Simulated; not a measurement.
# C4H3IO: results and run times by method

C4H3IO has 9 atoms, and is taken here with a charge of +1 and with spin multiplicity 2. A run at the CCSD(T)/def2-TZVPP level (247 basis functions) took 33 s, on one NVIDIA H100 GPU and 2 threads of an AMD EPYC 7R13 (Zen 3). Every run below took under a minute.

Neighbour distances: C–I 2.05 Å, C–O 1.35 to 1.36 Å, C–C 1.35 to 1.43 Å, C–H 1.08 Å. Single points, computed with an electronic-structure code. Settings: unrestricted; core potential.

| Method | Basis | Energy (hartree) | Correlation energy (hartree) | Wall time | Hardware | Notes |
| --- | --- | --- | --- | --- | --- | --- |
| PBE-D4 | def2-TZVPP (247 functions) | −526.63995 | – | 9.5 s | 2 threads, AMD EPYC 7R13 (Zen 3) |  |
| r²SCAN-D4 | def2-TZVPP (247 functions) | −526.90525 | – | 15 s | 2 threads, AMD EPYC 7R13 (Zen 3) |  |
| B3LYP-D4 | def2-TZVPP (247 functions) | −527.01759 | – | 11 s | 2 threads, AMD EPYC 7R13 (Zen 3) |  |
| PBE0-D4 | def2-TZVPP (247 functions) | −526.66580 | – | 11 s | 2 threads, AMD EPYC 7R13 (Zen 3) |  |
| ωB97M-V | def2-TZVPP (247 functions) | −526.80912 | – | 28 s | 2 threads, AMD EPYC 7R13 (Zen 3) |  |
| B2PLYP | def2-TZVPP (247 functions) | −526.55657 | – | 32 s | 2 threads, AMD EPYC 7R13 (Zen 3) | 9 frozen orbitals |
| MP2 | def2-QZVPP (457 functions) | −526.05203 | −1.52862 | 20 s | 1 × NVIDIA H100 + 2 threads, AMD EPYC 7R13 (Zen 3) | 9 frozen orbitals |
| CCSD(T) | def2-TZVPP (247 functions) | −525.86292 | −1.35067 | 33 s | 1 × NVIDIA H100 + 2 threads, AMD EPYC 7R13 (Zen 3) | 9 frozen orbitals |

No ratio to PBE-D4/def2-TZVPP is drawn for the higher levels, because of different hardware or settings or searches for a lower state.

The CCSD(T)/def2-TZVPP run was launched with `dft run in.yaml --threads 2 --pin off --events-out ev --progress --plain --max-ram 32768MiB --backend cuda --devices 0, --max-vram 18GiB`.

Times are wall-clock times, each measured once on a shared host, where other jobs can slow it. Other jobs may have used the GPU too. The program was a development build of December 2026, and later builds may differ in speed. Unless noted, its times include a search for a lower state from other starts. The results hold for the settings shown, and need not be converged.
